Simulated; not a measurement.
# C4H4BBrF2 at 3 levels of theory: results, times and hardware

C4H4BBrF2 (SMILES C=CC=C(Br)B(F)F) has 12 atoms, and is taken here as neutral and with spin multiplicity 1. A run at the CCSD(T)/def2-SVP level (150 basis functions) took 61 s, on 4 threads of an Arm Neoverse V2. Every run below took under five minutes.

Neighbour distances include: C–Br 1.91 Å, B–F 1.33 to 1.34 Å, C–C 1.36 to 1.45 Å, B–C 1.55 Å. Single points, computed with an electronic-structure code. Hardware for each run: 4 threads of an Arm Neoverse V2.

| Method | Basis | Energy (hartree) | Correlation energy (hartree) | Wall time | Notes |
| --- | --- | --- | --- | --- | --- |
| MP2 | def2-TZVPP (321 functions) | −2951.53024 | −1.49587 | 12 s | 16 frozen orbitals |
| CCSD(T) | def2-SVP (150 functions) | −2950.54742 | −1.27669 | 61 s | 16 frozen orbitals |

No cost ratio is given, since the runs differ in settings.

Another geometry was used too. Neighbour distances include: C–Br 1.92 Å, B–F 1.31 to 1.32 Å, C–C 1.33 to 1.43 Å, B–C 1.55 Å. Single point, run with an electronic-structure code. Settings: def2-SVP (150 functions); no search from other starts. r²SCAN-D4 took 2.3 s on 4 threads of an Arm Neoverse V2. Result: energy −2952.82431 hartree.

The CCSD(T)/def2-SVP run was launched with `dft run input.yaml --threads 4 --pin off --max-ram 7830MiB --events-out events.jsonl --progress --plain --runs-dir runs`.

Times are wall-clock times, each measured once on a host shared with other jobs, which makes it rough. The program was a development build of December 2026, and later builds may differ in speed. Unless noted, its times include a search for a lower state from other starts. The results hold for the settings shown, and need not be converged.
